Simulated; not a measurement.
The cost of calculations on CuPHF3

CuPHF3 has 6 atoms, and is taken here as neutral and with spin multiplicity 1. A run at the CCSD(T)/def2-TZVPP level (213 basis functions) took 3.2 min, on 4 threads of an Intel Xeon at 2.5 GHz, building on an earlier run. Every run below took under five minutes.

Neighbour distances: Cu–P 2.18 Å, P–F 1.58 Å, Cu–H 1.53 Å. Single points, computed with an electronic-structure code. Settings: no search from other starts; started from an earlier run. Each run used 4 threads of an Intel Xeon at 2.5 GHz.

Method     Basis                       Energy (hartree)  Correlation energy (hartree)  HOMO–LUMO gap (eV)  Dipole (D)  Wall time  Notes
PBE-D4     def2-TZVP (181 functions)   −2281.59907       –                             3.31                –           3.8 s
revPBE-D4  def2-TZVP (181 functions)   −2282.01532       –                             3.33                –           3.9 s
r²SCAN-D4  def2-TZVP (181 functions)   −2282.11445       –                             3.59                2.89        7.5 s      also forces
HF         def2-TZVP (181 functions)   −2278.79404       –                             10.91               –           6.0 s
B3LYP-D4   def2-TZVP (181 functions)   −2282.34081       –                             4.86                –           6.5 s
HSE06-D4   def2-TZVP (181 functions)   −2281.58452       –                             4.39                –           7.0 s
PBE0-D4    def2-TZVP (181 functions)   −2281.60637       –                             5.18                –           7.0 s
PBE-QIDH   def2-TZVP (181 functions)   −2281.19640       –                             –                   –           11 s       17 frozen orbitals
MP2        def2-TZVP (181 functions)   −2280.16247       −1.36841                      –                   –           9.1 s      17 frozen orbitals
RPA@PBE    def2-TZVP (181 functions)   −2280.61053       −1.92991                      –                   –           11 s       17 frozen orbitals
CCSD(T)    def2-TZVPP (213 functions)  −2280.23291       −1.43650                      –                   –           3.2 min    17 frozen orbitals

No ratio to PBE-D4/def2-TZVP is drawn for the higher levels, because of different settings or a start from an earlier run.

The CCSD(T)/def2-TZVPP run was launched with:
    dft run in.yaml --threads 4 --pin off --events-out ev --progress --plain --max-ram 3916MiB

Each time is the wall time of a single run on a host shared with other jobs, which makes it rough. The program was a development build of December 2026, and later builds may differ in speed. Results belong to these settings; their convergence is not shown here.
